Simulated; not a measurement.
# BSiHCl at 13 levels of theory: results, times and hardware

BSiHCl has 4 atoms, and is taken here as neutral and with spin multiplicity 2. A run at the CCSDT(Q)/cc-pVDZ level (55 basis functions) took 2.4 min, on 1 thread of an Intel Xeon Platinum 8259CL (Cascade Lake). Every run below took under five minutes.

Neighbour distances: Si–Cl 2.04 Å, B–Si 2.01 Å, Si–H 1.49 Å. Single points, run with an electronic-structure code.

| Method | Basis | Energy (hartree) | Correlation energy (hartree) | Wall time | Hardware | Notes |
| --- | --- | --- | --- | --- | --- | --- |
| LDA | cc-pVDZ (55 functions) | −772.04956 | – | 5.5 s | 1 thread, Intel Xeon Platinum 8259CL (Cascade Lake) | unrestricted |
| PBE | cc-pVDZ (55 functions) | −774.62235 | – | 10 s | 1 thread, Intel Xeon Platinum 8259CL (Cascade Lake) | unrestricted |
| r²SCAN | cc-pVDZ (55 functions) | −774.93122 | – | 25 s | 1 thread, Intel Xeon Platinum 8259CL (Cascade Lake) | unrestricted |
| HF | cc-pVDZ (55 functions) | −773.58691 | – | 3.2 s | 1 thread, Intel Xeon Platinum 8259CL (Cascade Lake) | unrestricted |
| B3LYP | cc-pVDZ (55 functions) | −775.03702 | – | 9.5 s | 1 thread, Intel Xeon Platinum 8259CL (Cascade Lake) | unrestricted |
| PBE0 | cc-pVDZ (55 functions) | −774.69291 | – | 9.0 s | 1 thread, Intel Xeon Platinum 8259CL (Cascade Lake) | unrestricted |
| ωB97M-V | cc-pVDZ (55 functions) | −774.94420 | – | 15 s | 1 thread, Intel Xeon Platinum 8259CL (Cascade Lake) | unrestricted |
| B2PLYP | cc-pVDZ (55 functions) | −774.69421 | – | 14 s | 1 thread, Intel Xeon Platinum 8259CL (Cascade Lake) | 11 frozen orbitals; unrestricted |
| MP2 | cc-pVDZ (55 functions) | −773.84060 | −0.25369 | 5.5 s | 1 thread, Intel Xeon Platinum 8259CL (Cascade Lake) | 11 frozen orbitals; unrestricted |
| RPA@PBE | cc-pVDZ (55 functions) | −774.04793 | −0.49288 | 14 s | 1 thread, Intel Xeon Platinum 8259CL (Cascade Lake) | 11 frozen orbitals; unrestricted |
| CCSD | cc-pVDZ (55 functions) | −773.88976 | −0.30285 | 34 s | 1 thread, Intel Xeon Platinum 8259CL (Cascade Lake) | 11 frozen orbitals; unrestricted |
| CCSD(T) | cc-pVDZ (55 functions) | −773.89957 | −0.31266 | 39 s | 1 thread, Intel Xeon Platinum 8259CL (Cascade Lake) | 11 frozen orbitals; unrestricted |
| CCSD(T) | cc-pVTZ (112 functions) | −774.03018 | −0.42465 | 21 s | 1 × NVIDIA H100 + 2 threads, AMD EPYC 7R13 (Zen 3) | 11 frozen orbitals; restricted open-shell |
| CCSDT(Q) | cc-pVDZ (55 functions) | −773.90299 | −0.33250 | 2.4 min | 1 thread, Intel Xeon Platinum 8259CL (Cascade Lake) | 11 frozen orbitals; restricted open-shell |

No ratio to PBE/cc-pVDZ is drawn for the higher levels, because of different hardware or settings or searches for a lower state. ⟨S²⟩ of the unrestricted determinant reaches 1.43, against 0.75 for a pure spin state. MP2/cc-pVDZ gives 81 % of the correlation energy of CCSD(T)/cc-pVDZ. The T1 diagnostic reaches 0.077, so coupled cluster is less dependable here than usual.

The CCSDT(Q)/cc-pVDZ run was launched with `dft run in.yaml --threads 1 --pin off --events-out ev --progress --plain --max-ram 2393MiB`.

Each time is the wall time of a single run on a shared host, where other jobs can slow it. Other jobs may have used the GPU too. The times of the program are those of a development build of December 2026. Unless noted, its times include a search for a lower state from other starts. The results hold for the settings shown, and need not be converged.
